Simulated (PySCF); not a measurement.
C5H7FS at 2 levels of theory: results, times and hardware

C5H7FS (SMILES CSCC#CCF) has 14 atoms, and is taken here as neutral and with spin multiplicity 1. A TDDFT calculation at the PBE0/def2-SVPD level (206 basis functions) finished in 35 s in PySCF, on 1 thread of an Arm Neoverse V1.

Neighbour distances: C–S 1.81 to 1.84 Å, C–F 1.38 Å, C–C 1.20 to 1.45 Å, C–H 1.08 to 1.10 Å. TDDFT calculations with polarisability, run with PySCF 2.14.0 (with in-house routines). Settings: density fitting. Each run used 1 thread of an Arm Neoverse V1.

Method  Basis                      Lowest singlet excitation (eV)  HOMO–LUMO gap (eV)  Wall time  Notes
B97-2   IGLO-II (209 functions)    5.17                            6.36                16 s       1 singlet; Tamm–Dancoff
PBE0    def2-SVPD (206 functions)  5.09                            6.54                35 s       6 singlets and 2 triplets; also fields on a grid

No cost ratio is given, since the runs differ in settings.

Each time is the wall time of a single run on a shared host, where other jobs can slow it. Results belong to these settings; their convergence is not shown here.
